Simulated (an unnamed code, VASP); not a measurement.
# MoAlAs3: results and run times by method

The system is a crystal of composition MoAlAs3. A relaxation of cell and atoms at the r²SCAN+rVV10 level (10 atoms, 4×4×4 k mesh) needed 66 min in VASP, with 1 MPI rank on an Intel Xeon.

Starting cell: 10 atoms, space group R3c, edges of 6.508 Å, angles of 59.9°, 19.46 Å³ per atom. Relaxation of cell and atoms, computed with VASP 6.6.1. Settings: plane waves to 550 eV with PAW (Al, As, Mo_sv); a 4×4×4 k mesh; no spin polarisation. r²SCAN+rVV10 took 66 min with 1 MPI rank on an Intel Xeon. Result: relaxed volume 19.74 Å³/atom, no gap.

The time of r²SCAN+rVV10 includes a first relaxation with PBE, which took 5.7 min.

Starting cell: 10 atoms, space group R3c, edges of 6.961 Å, angles of 58.7°, 23.15 Å³ per atom. Relaxation of cell and atoms, computed with the unnamed code. Settings: plane waves to 420 eV with PAW; a 4×4×4 k mesh; no spin polarisation; PBEsol. Result: relaxed volume 19.46 Å³/atom, no gap.

Each step of the r²SCAN+rVV10 run was launched with `mpirun -np 1 vasp_std > vasp.out`.

Times are wall-clock times, each measured once on a host shared with other jobs, which makes it rough. Results belong to these settings; their convergence is not shown here.
